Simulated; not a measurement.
# Timings for CHKSi: r²SCAN, CCSD(T) and more

CHKSi (SMILES [CH]1=[Si+][K-]1) has 4 atoms, and is taken here as neutral and with spin multiplicity 1. A run at the CCSD(T)/def2-TZVPP level (120 basis functions) took 8.1 s, on 2 threads of an Intel Xeon at 2.7 GHz.

Neighbour distances: K–Si 3.21 Å, K–C 2.75 Å, Si–C 1.64 Å, C–H 1.08 Å. Single points, computed with an electronic-structure code. Hardware for each run: 2 threads of an Intel Xeon at 2.7 GHz.

| Method | Basis | Energy (hartree) | Correlation energy (hartree) | HOMO–LUMO gap (eV) | Dipole (D) | Wall time | Notes |
| --- | --- | --- | --- | --- | --- | --- | --- |
| PBE0 | def2-TZVPD (125 functions) | −927.73398 | – | 3.56 | 9.66 | 2.6 s | also forces |
| CCSD(T) | def2-TZVPP (120 functions) | −926.96607 | −0.48799 | – | – | 8.1 s | 11 frozen orbitals |

No ratio is drawn from the two times, since the runs differ in settings.

Another geometry was used too. Neighbour distances: K–Si 3.03 Å, K–C 2.67 Å, Si–C 1.71 Å, C–H 1.09 Å. Single point, computed with an electronic-structure code. Settings: def2-SVP (61 functions); no search from other starts. r²SCAN-D4 took 1.2 s on 2 threads of an Intel Xeon at 2.7 GHz. Result: energy −927.75731 hartree.

The CCSD(T)/def2-TZVPP run was launched with `dft run input.yaml --threads 2 --pin off --max-ram 4350MiB --events-out events.jsonl --progress --plain --runs-dir runs`.

Times are wall-clock times, each measured once on a host shared with other jobs, which makes it rough. The program was a development build of December 2026, and later builds may differ in speed. Unless noted, its times include a search for a lower state from other starts. The results hold for the settings shown, and need not be converged.
